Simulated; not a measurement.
# Timings for Cd7S: PBE and r²SCAN

The system is a crystal of composition Cd7S. A run at the r²SCAN level (8 atoms, 12×12×2 k mesh) needed 3.5 min, on 1 thread of an AMD EPYC (Zen 3).

Cell: 8 atoms, space group P3m1, edges of 3.838, 3.838 and 16.219 Å, angles of 90°, 90° and 120°, 25.87 Å³ per atom. Single points with forces and stress, run with an electronic-structure code. Settings: no spin polarisation. Each run used 1 thread of an AMD EPYC (Zen 3).
- PBE (plane waves to 420 eV with PAW; 6×6×2 mesh): 33 s; no gap, pressure −0.2 GPa, largest force 0.034 eV/Å
- r²SCAN (plane waves to 500 eV with PAW; 12×12×2 mesh): 3.5 min; no gap, pressure −1.8 GPa, largest force 0.058 eV/Å

No ratio is drawn from the two times, since the runs differ in settings.

The r²SCAN run was launched with `dft run input.yaml --threads 1 --pin off --max-ram 2560MiB --backend cpu --events-out ev --progress --plain --runs-dir out`.

Each time is the wall time of a single run on a host shared with other jobs, which makes it rough. The program was a development build of December 2026, and later builds may differ in speed. The results hold for the settings shown, and need not be converged.
